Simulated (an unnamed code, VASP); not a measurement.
# PBEsol and HSE06 for Li8H3F5

The system is a periodic cell of composition Li8H3F5. A run at the HSE06 level (64 atoms, 1×1×1 shifted k mesh) needed 8.2 s in the unnamed code, on one NVIDIA GB300 GPU and 8 threads of an Arm Neoverse V2.

Cell: 64 atoms, space group P1, edges of 8.020 Å, angles of 90°, 8.06 Å³ per atom. Single point with forces, populations and analysis of states, run with the unnamed code. Settings: plane waves to 420 eV with PAW; a 1×1×1 shifted k mesh; no spin polarisation; symmetry off. HSE06 took 8.2 s on one NVIDIA GB300 GPU and 8 threads of an Arm Neoverse V2. Result: gap 7.27 eV, largest force 0.019 eV/Å.

The cell is the same as above. Single point with forces, stress and fields on a grid, run with VASP 6.6.1. Settings: plane waves to 520 eV with PAW (F, H, Li_sv); a 1×1×1 shifted k mesh; no spin polarisation; symmetry off. PBEsol result: gap 5.63 eV, largest force 0.009 eV/Å.

The HSE06 run was launched with `dft run in.yaml --threads 8 --pin off --max-ram 118750MiB --runs-dir r --events-out ev --progress --plain --backend cuda --devices 0,`.

Times are wall-clock times, each measured once on a shared host, where other jobs can slow it. Other jobs may have used the GPU too. The unnamed code was a development build of December 2026, and later builds may differ in speed. Gaps are read on the k mesh, which can miss the band edges. The 1×1×1 mesh is coarse, and a denser one would cost more. The results hold for the settings shown, and need not be converged.
